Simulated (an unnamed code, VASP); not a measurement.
# How long does HSE06 take for Zn8Al15O32?

The system is a supercell of composition Zn8Al15O32 with a charge of −3 per cell. A run at the HSE06 level (55 atoms, 1×1×1 shifted k mesh) needed 12 s in the unnamed code, on one NVIDIA GB300 GPU and 8 threads of an Arm Neoverse V2.

Cell: 55 atoms, edges of 8.091 Å, angles of 90°, 9.63 Å³ per atom. Single point with forces, populations and analysis of states, computed with the unnamed code. Settings: plane waves to 420 eV with PAW; a 1×1×1 shifted k mesh; no spin polarisation; symmetry off. HSE06 took 12 s on one NVIDIA GB300 GPU and 8 threads of an Arm Neoverse V2. Result: gap 6.42 eV, largest force 0.235 eV/Å.

The cell is the same as above. Single point with forces, stress and fields on a grid, run with VASP 6.6.1. Settings: plane waves to 520 eV with PAW (Al, O, Zn); a 1×1×1 shifted k mesh; no spin polarisation; symmetry off; PBEsol with 1 MPI rank on a virtual AMD Turin. Result: largest force 0.066 eV/Å.

A busy host probably lengthened the run of PBEsol.

The HSE06 run was launched with `dft run in.yaml --threads 8 --pin off --max-ram 118750MiB --runs-dir r --events-out ev --progress --plain --backend cuda --devices 0,`.

Each time is the wall time of a single run on a shared host, where other jobs can slow it. Other jobs may have used the GPU too. The times of the unnamed code are those of a development build of December 2026. Gaps lie between the cell's highest filled and lowest empty level on the k mesh. The 1×1×1 mesh is coarse, and a denser one would cost more. Results belong to these settings; their convergence is not shown here.
